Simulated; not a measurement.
# How long does CCSD(T) take for AlSnH3SO?

AlSnH3SO has 7 atoms, and is taken here as neutral and with spin multiplicity 1. A run at the CCSD(T)/def2-SVP level (91 basis functions) took 6.6 s, on 1 thread of an Intel Xeon 6975P-C (Granite Rapids). Every run below took under ten seconds.

Neighbour distances include: Sn–S 2.60 Å, Al–Sn 2.63 Å, Al–S 2.18 Å, Al–O 1.70 Å. Single points, computed with an electronic-structure code. Settings: core potential. Hardware for each run: 1 thread of an Intel Xeon 6975P-C (Granite Rapids).

| Method | Basis | Energy (hartree) | Correlation energy (hartree) | HOMO–LUMO gap (eV) | Dipole (D) | Wall time | Notes |
| --- | --- | --- | --- | --- | --- | --- | --- |
| PBE0 | def2-TZVPD (212 functions) | −931.79991 | – | 4.71 | 2.00 | 8.7 s | also forces |
| MP2 | def2-TZVPP (207 functions) | −930.39413 | −0.81521 | – | – | 6.0 s | 15 frozen orbitals |
| CCSD(T) | def2-SVP (91 functions) | −929.78001 | −0.53372 | – | – | 6.6 s | 15 frozen orbitals |

No ratio to PBE0/def2-TZVPD is drawn for MP2/def2-TZVPP or CCSD(T)/def2-SVP, since the runs differ in settings.

The CCSD(T)/def2-SVP run was launched with `dft run input.yaml --threads 1 --pin off --max-ram 2610MiB --events-out events.jsonl --progress --plain --runs-dir runs`.

Times are wall-clock times, each measured once on a host shared with other jobs, which makes it rough. The program was a development build of December 2026, and later builds may differ in speed. Unless noted, its times include a search for a lower state from other starts. Results belong to these settings; their convergence is not shown here.
